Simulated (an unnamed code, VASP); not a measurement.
# How long does r²SCAN take for RhBCl6?

The system is a crystal of composition RhBCl6. A relaxation of cell and atoms at the r²SCAN+rVV10 level (8 atoms, 4×4×4 k mesh) needed 26 min in VASP, with 1 MPI rank on an AMD EPYC (Zen 5).

Starting cell: 8 atoms, space group Fm-3m, edges of 6.359 Å, angles of 60°, 22.72 Å³ per atom. Relaxation of cell and atoms, computed with VASP 6.6.1. Settings: plane waves to 550 eV with PAW (B, Cl, Rh_pv); a 4×4×4 k mesh; no spin polarisation. r²SCAN+rVV10 took 26 min with 1 MPI rank on an AMD EPYC (Zen 5). Result: relaxed volume 23.11 Å³/atom, no gap.

The time of r²SCAN+rVV10 includes a first relaxation with PBE, which took 1.9 min.

Starting cell: 8 atoms, space group Fm-3m, edges of 6.487 Å, angles of 60°, 24.13 Å³ per atom. Relaxation of cell and atoms, run with the unnamed code. Further output: fields on a grid. Settings: plane waves to 420 eV with PAW; a 4×4×4 k mesh; no spin polarisation. PBEsol result: relaxed volume 22.72 Å³/atom, no gap.

Each step of the r²SCAN+rVV10 run was launched with `mpirun -np 1 vasp_std > vasp.out`.

Times are wall-clock times, each measured once on a shared host, where other jobs can slow it. Results belong to these settings; their convergence is not shown here.
